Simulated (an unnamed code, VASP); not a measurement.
# SrO at 6 levels of theory: results, times and hardware

The system is a crystal of composition SrO. A run at the RPA@PBE level (2 atoms, 6×6×6 k mesh) took 26 min in the unnamed code, on one NVIDIA H100 GPU and 2 threads of an AMD EPYC 7R13 (Zen 3).

Cell: 2 atoms, space group Fm-3m, edges of 3.649 Å, angles of 60°, 17.17 Å³ per atom. Single points, computed with the unnamed code. Settings: no spin polarisation.

| Method | Basis | k mesh | Gap (eV) | Pressure (GPa) | Correlation energy (eV/atom) | Wall time | Hardware | Notes |
| --- | --- | --- | --- | --- | --- | --- | --- | --- |
| PBE | PAW, 420 eV | 8×8×8 | 3.32 | 1.8 | – | 1.2 s | 2 threads, Arm Neoverse N1 | also forces, stress and bands on a path |
| r²SCAN | PAW, 500 eV | 6×6×6 | 3.80 | 0.0 | – | 0.79 s | 4 threads, Arm Neoverse V2 | also forces, stress and fields on a grid |
| HF | PAW, 420 eV | 6×6×6 | 12.86 | 3.6 | – | 16 s | 2 threads, Intel Xeon 6975P-C (Granite Rapids) | also forces, stress, bands on a path and fields on a grid |
| HSE06 | PAW, 420 eV | 6×6×6 | 4.79 | −0.3 | – | 57 s | 1 × NVIDIA H100 + 2 threads, AMD EPYC 7R13 (Zen 3) | also forces, stress, bands on a path and fields on a grid |
| PBE0 | PAW, 420 eV | 6×6×6 | 5.53 | −0.4 | – | 12 s | 2 threads, Intel Xeon 6975P-C (Granite Rapids) | also forces, stress and bands on a path |
| RPA@PBE | norm-conserving potentials, 1240 eV | 6×6×6 | – | – | −13.416 | 26 min | 1 × NVIDIA H100 + 2 threads, AMD EPYC 7R13 (Zen 3) | response to 480 eV, extrapolated; also fields on a grid |

No ratio to PBE is drawn for the higher levels, since the runs differ in hardware and settings.

Starting cell: 2 atoms, space group Fm-3m, edges of 3.629 Å, angles of 60°, 16.90 Å³ per atom. Relaxations of cell and atoms, run with VASP 6.6.1. Settings: plane waves to 600 eV with PAW (O, Sr_sv); no spin polarisation.

| Method | k mesh | Relaxed volume (Å³/atom) | Gap (eV) |
| --- | --- | --- | --- |
| PBE | 10×10×10 | 17.62 | 3.28 |
| r²SCAN | 10×10×10 | 17.25 | 3.75 |
| HF | 5×5×5 | 17.78 | 13.02 |
| PBE0 | 5×5×5 | 17.17 | 5.69 |

The cell relaxes to 17.25 Å³ per atom with r²SCAN, against 17.62 with PBE.

Each step of the PBE0 (VASP) run was launched with `mpirun -np 1 vasp_std > vasp.out`.

Each time is the wall time of a single run on a shared host, where other jobs can slow it. Other jobs may have used the GPU too. The times of the unnamed code are those of a development build of December 2026. Gaps are read on the k mesh, which can miss the band edges. The results hold for the settings shown, and need not be converged.
